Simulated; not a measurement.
# How long does r²SCAN take for BeBSiH2OF?

BeBSiH2OF has 7 atoms, and is taken here as neutral and with spin multiplicity 1. A run at the r²SCAN-D4/def2-SVP level (79 basis functions) took 1.4 s, on 2 threads of an Arm Neoverse V1.

Neighbour distances include: Si–O 1.60 Å, Be–Si 2.19 Å, B–F 1.33 Å, B–O 1.41 Å. Single points, computed with an electronic-structure code. Hardware for each run: 2 threads of an Arm Neoverse V1.
- r²SCAN-D4 (def2-SVP, 79 functions; no search from other starts): 1.4 s; energy −504.96843 hartree
- HF (STO-3G, 31 functions): 0.12 s; energy −497.48690 hartree

No ratio is drawn from the two times, since the runs differ in settings.

The r²SCAN-D4/def2-SVP run was launched with `dft run input.yaml --threads 2 --pin off --max-ram 4350MiB --events-out events.jsonl --progress --plain --runs-dir runs`.

Times are wall-clock times, each measured once on a shared host, where other jobs can slow it. The program was a development build of December 2026, and later builds may differ in speed. Unless noted, its times include a search for a lower state from other starts. The results hold for the settings shown, and need not be converged.
